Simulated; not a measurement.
# What PBE and r²SCAN cost for RhBi

The system is a crystal of composition RhBi. A run at the r²SCAN level (2 atoms, 12×12×12 k mesh) finished in 28 s, on 1 thread of an Arm Neoverse V1.

Starting cell: 2 atoms, space group P-6m2, edges of 3.079, 3.079 and 4.894 Å, angles of 90°, 90° and 120°, 20.09 Å³ per atom. Relaxation of cell and atoms, computed with an electronic-structure code. Settings: plane waves to 420 eV with PAW; a 7×7×4 k mesh; no spin polarisation. PBE took 27 s on 1 thread of an Arm Neoverse V1. Result: relaxed volume 21.81 Å³/atom, no gap.

Another cell: 2 atoms, space group P-6m2, edges of 3.837, 3.837 and 3.460 Å, angles of 90°, 90° and 120°, 22.05 Å³ per atom. Single point with forces and stress, run with an electronic-structure code. Settings: plane waves to 500 eV with PAW; a 12×12×12 k mesh; no spin polarisation. r²SCAN took 28 s on 1 thread of an Arm Neoverse V1. Result: no gap, pressure −3.0 GPa.

The r²SCAN run was launched with `dft run input.yaml --threads 1 --pin off --max-ram 2560MiB --backend cpu --events-out ev --progress --plain --runs-dir out`.

Times are wall-clock times, each measured once on a host shared with other jobs, which makes it rough. The times of the program are those of a development build of December 2026. The results hold for the settings shown, and need not be converged.
